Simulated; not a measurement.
# C4H6S2Si at 3 levels of theory: results, times and hardware

C4H6S2Si (SMILES [SiH3]c1cc(S)cs1) has 13 atoms, and is taken here as neutral and with spin multiplicity 1. A run at the CCSD(T)/def2-SVP level (140 basis functions) finished in 26 s, on 2 threads of an Intel Xeon Platinum 8259CL (Cascade Lake). Every run below took under a minute.

Neighbour distances include: C–S 1.71 to 1.77 Å, Si–C 1.87 Å, C–C 1.37 to 1.43 Å, S–H 1.35 Å. Single points, run with an electronic-structure code. Each one ran with 2 threads of an Intel Xeon Platinum 8259CL (Cascade Lake).

| Method | Basis | Energy (hartree) | Correlation energy (hartree) | Wall time | Notes |
| --- | --- | --- | --- | --- | --- |
| MP2 | def2-TZVPP (334 functions) | −1240.14082 | −1.11106 | 22 s | 19 frozen orbitals |
| CCSD(T) | def2-SVP (140 functions) | −1239.46513 | −0.98829 | 26 s | 19 frozen orbitals |

No ratio is drawn from the two times, since the runs differ in settings.

Another geometry was used too. Neighbour distances include: C–S 1.72 to 1.76 Å, Si–C 1.88 Å, C–C 1.36 to 1.42 Å, S–H 1.33 Å. Single point, run with an electronic-structure code. Settings: def2-SVP (140 functions); no search from other starts. r²SCAN-D4 took 3.3 s on 2 threads of an Intel Xeon Platinum 8259CL (Cascade Lake). Result: energy −1241.27267 hartree, HOMO–LUMO gap 3.86 eV.

The CCSD(T)/def2-SVP run was launched with `dft run input.yaml --threads 2 --pin off --max-ram 5220MiB --events-out events.jsonl --progress --plain --runs-dir runs`.

Each time is the wall time of a single run on a host shared with other jobs, which makes it rough. The program was a development build of December 2026, and later builds may differ in speed. Unless noted, its times include a search for a lower state from other starts. The results hold for the settings shown, and need not be converged.
